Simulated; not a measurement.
# SrMoO4: results and run times by method

The system is a crystal of composition SrMoO4. A run at the HSE06 level (12 atoms, 4×4×4 k mesh) needed 4.4 min, on 4 threads of an Arm Neoverse V2. Every run below took under five minutes.

Cell: 12 atoms, space group I4_1/a, edges of 7.110, 7.110 and 5.410 Å, angles of 112.4°, 112.4° and 114.9°, 14.62 Å³ per atom. Single points with forces and stress, computed with an electronic-structure code. Settings: no spin polarisation. Each one ran with 4 threads of an Arm Neoverse V2.

| Method | Basis | k mesh | Gap (eV) | Pressure (GPa) | Largest force (eV/Å) | Wall time | Notes |
| --- | --- | --- | --- | --- | --- | --- | --- |
| PBE | PAW, 420 eV | 6×6×6 | 3.78 | 3.7 | 0.359 | 20 s | also bands on a path and fields on a grid |
| r²SCAN | PAW, 500 eV | 6×6×6 | 4.16 | 0.0 | 0.003 | 37 s | also bands on a path and fields on a grid |
| HSE06 | PAW, 420 eV | 4×4×4 | 5.25 | −1.9 | 0.678 | 4.4 min | also bands on a path |
| LC-ωPBE | PAW, 420 eV | 4×4×4 | 10.84 | −4.2 | 1.145 | 2.6 min | also fields on a grid |
| PBE0 | PAW, 420 eV | 4×4×4 | 6.02 | −2.0 | 0.672 | 4.2 min | also bands on a path and fields on a grid |

No ratio to PBE is drawn for the higher levels, since the runs differ in settings.

Starting cell: 12 atoms, space group I4_1/a, edges of 7.107 Å, angles of 135.3°, 135.3° and 65.1°, 14.60 Å³ per atom. Relaxations of cell and atoms, run with an electronic-structure code. Settings: a 6×6×6 k mesh; no spin polarisation.

| Method | Basis | Relaxed volume (Å³/atom) | Gap (eV) | Wall time | Hardware |
| --- | --- | --- | --- | --- | --- |
| PBE | PAW, 420 eV | 15.15 | 3.71 | 30 s | 8 threads, AMD EPYC 7R43 (Zen 3) |
| r²SCAN | PAW, 500 eV | 14.63 | 4.16 | 18 s | 8 threads, Intel Xeon Platinum 8488C (Sapphire Rapids) |

No cost ratio is given, since the runs differ in hardware and settings.

The HSE06 run was launched with `dft run input.yaml --threads 4 --pin off --max-ram 7372MiB --backend cpu --events-out ev --progress --plain --runs-dir out`.

Each time is the wall time of a single run on a host shared with other jobs, which makes it rough. The times of the program are those of a development build of December 2026. Gaps are read on the k mesh, which can miss the band edges. Results belong to these settings; their convergence is not shown here.
